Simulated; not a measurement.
# Timings for C2H12OSi3: r²SCAN, CCSD(T) and more

C2H12OSi3 (SMILES CO[SiH]([SiH3])[SiH2]C) has 18 atoms, and is taken here as neutral and with spin multiplicity 1. A run at the CCSD(T)/def2-SVP level (156 basis functions) took 55 s, on 2 threads of an Arm Neoverse V2. Every run below took under a minute.

Neighbour distances include: Si–Si 2.36 to 2.37 Å, Si–O 1.68 Å, Si–C 1.89 Å, C–O 1.41 Å. Single points, computed with an electronic-structure code. Hardware for each run: 2 threads of an Arm Neoverse V2.

| Method | Basis | Energy (hartree) | Correlation energy (hartree) | Wall time | Notes |
| --- | --- | --- | --- | --- | --- |
| MP2 | def2-TZVPP (387 functions) | −1025.47814 | −0.96736 | 19 s | 18 frozen orbitals |
| CCSD(T) | def2-SVP (156 functions) | −1024.90806 | −0.89033 | 55 s | 18 frozen orbitals |

No ratio is drawn from the two times, since the runs differ in settings.

Another geometry was used too. Neighbour distances include: Si–Si 2.31 to 2.33 Å, Si–O 1.64 Å, Si–C 1.90 Å, C–O 1.39 Å. Single point, computed with an electronic-structure code. Settings: def2-SVP (156 functions); no search from other starts. r²SCAN-D4 took 4.2 s on 2 threads of an Arm Neoverse V2. Result: energy −1026.58646 hartree, HOMO–LUMO gap 5.08 eV.

The CCSD(T)/def2-SVP run was launched with `dft run input.yaml --threads 2 --pin off --max-ram 5220MiB --events-out events.jsonl --progress --plain --runs-dir runs`.

Times are wall-clock times, each measured once on a host shared with other jobs, which makes it rough. The times of the program are those of a development build of December 2026. Unless noted, its times include a search for a lower state from other starts. The results hold for the settings shown, and need not be converged.
